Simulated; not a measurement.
# What PBE and CCSD(T) cost for Si2H7O2ClF2

Si2H7O2ClF2 has 14 atoms, and is taken here as neutral and with spin multiplicity 1. A run at the CCSD(T)/def2-TZVPP level (348 basis functions) needed 7.5 s, on one NVIDIA H100 GPU and 4 threads of an AMD EPYC 7R13 (Zen 3). Every run below took under ten seconds.

Neighbour distances include: Si–Cl 2.00 Å, Si–F 1.58 Å, Si–O 1.60 Å, Si–H 1.48 to 1.49 Å. No bond of normal length joins SiHOClF2, SiH4 and H2O, which come within 2.23 Å. The geometry need not be a minimum. Single points, computed with an electronic-structure code.

| Method | Basis | Energy (hartree) | Correlation energy (hartree) | HOMO–LUMO gap (eV) | Wall time | Hardware | Notes |
| --- | --- | --- | --- | --- | --- | --- | --- |
| BLYP-D4 | def2-TZVPP (348 functions) | −1393.92192 | – | – | 2.0 s | 1 × NVIDIA H100 + 4 threads, AMD EPYC 7R13 (Zen 3) |  |
| PBE-D4 | def2-TZVPP (348 functions) | −1393.11585 | – | – | 2.2 s | 1 × NVIDIA H100 + 4 threads, AMD EPYC 7R13 (Zen 3) |  |
| B97M-V | def2-TZVPP (348 functions) | −1393.57561 | – | – | 2.4 s | 1 × NVIDIA H100 + 4 threads, AMD EPYC 7R13 (Zen 3) |  |
| r²SCAN-D4 | def2-TZVPP (348 functions) | −1393.72522 | – | – | 2.0 s | 1 × NVIDIA H100 + 4 threads, AMD EPYC 7R13 (Zen 3) |  |
| HF | STO-3G (54 functions) | −1373.67400 | – | – | 0.30 s | 4 threads, AMD EPYC 7R13 (Zen 3) |  |
| B3LYP-D4 | def2-TZVPP (348 functions) | −1394.04171 | – | – | 1.7 s | 1 × NVIDIA H100 + 4 threads, AMD EPYC 7R13 (Zen 3) |  |
| PBE0-D4 | def2-TZVPP (348 functions) | −1393.21489 | – | 8.48 | 3.1 s | 1 × NVIDIA H100 + 4 threads, AMD EPYC 7R13 (Zen 3) |  |
| ωB97M-V | def2-TZVPP (348 functions) | −1393.79412 | – | – | 2.6 s | 1 × NVIDIA H100 + 4 threads, AMD EPYC 7R13 (Zen 3) |  |
| B2PLYP | def2-TZVPP (348 functions) | −1393.39084 | – | – | 2.5 s | 1 × NVIDIA H100 + 4 threads, AMD EPYC 7R13 (Zen 3) | 19 frozen orbitals |
| MP2 | def2-QZVPP (648 functions) | −1392.11469 | −1.57458 | – | 5.5 s | 1 × NVIDIA H100 + 4 threads, AMD EPYC 7R13 (Zen 3) | 19 frozen orbitals |
| RPA@PBE | def2-TZVPP (348 functions) | −1392.69454 | −2.29585 | – | 3.5 s | 1 × NVIDIA H100 + 4 threads, AMD EPYC 7R13 (Zen 3) | 19 frozen orbitals |
| CCSD(T) | def2-TZVPP (348 functions) | −1392.03633 | −1.54538 | – | 7.5 s | 1 × NVIDIA H100 + 4 threads, AMD EPYC 7R13 (Zen 3) | 19 frozen orbitals |

No ratio to PBE-D4/def2-TZVPP is drawn for the higher levels, because of different settings or a GPU on a shared host.

The CCSD(T)/def2-TZVPP run was launched with `dft run in.yaml --threads 4 --pin off --events-out ev --progress --plain --max-ram 46080MiB --backend cuda --devices 0, --max-vram 37GiB`.

Each time is the wall time of a single run on a shared host, where other jobs can slow it. Other jobs may have used the GPU too. The times of the program are those of a development build of December 2026. Unless noted, its times include a search for a lower state from other starts. Results belong to these settings; their convergence is not shown here.
